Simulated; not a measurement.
# SiAsPH6 at 3 levels of theory: results, times and hardware

SiAsPH6 (SMILES [SiH3][AsH]P) has 9 atoms, and is taken here as neutral and with spin multiplicity 1. A run at the CCSD(T)/def2-TZVP level (158 basis functions) finished in 74 s, on 2 threads of an AMD EPYC 7571. Every run below took under five minutes.

Neighbour distances include: As–P 2.28 Å, Si–As 2.34 Å, As–H 1.51 Å, P–H 1.40 Å. Single points, computed with an electronic-structure code. Each run used 2 threads of an AMD EPYC 7571.
- r²SCAN-D4 (def2-SVP, 98 functions; no search from other starts): 3.9 s; energy −2869.79270 hartree
- HF (STO-3G, 42 functions): 0.44 s; energy −2835.32028 hartree

No cost ratio is given, since the runs differ in settings.

Another geometry was used too. Neighbour distances include: As–P 2.36 Å, Si–As 2.37 Å, As–H 1.53 Å, P–H 1.43 Å. Single point, run with an electronic-structure code. Settings: def2-TZVP (158 functions). CCSD(T) (19 frozen orbitals) took 74 s on 2 threads of an AMD EPYC 7571. Result: energy −2868.00355 hartree, correlation energy −0.61672 hartree.

The CCSD(T)/def2-TZVP run was launched with `dft run input.yaml --threads 2 --pin off --max-ram 4350MiB --events-out events.jsonl --progress --plain --runs-dir runs`.

Times are wall-clock times, each measured once on a shared host, where other jobs can slow it. The program was a development build of December 2026, and later builds may differ in speed. Unless noted, its times include a search for a lower state from other starts. Results belong to these settings; their convergence is not shown here.
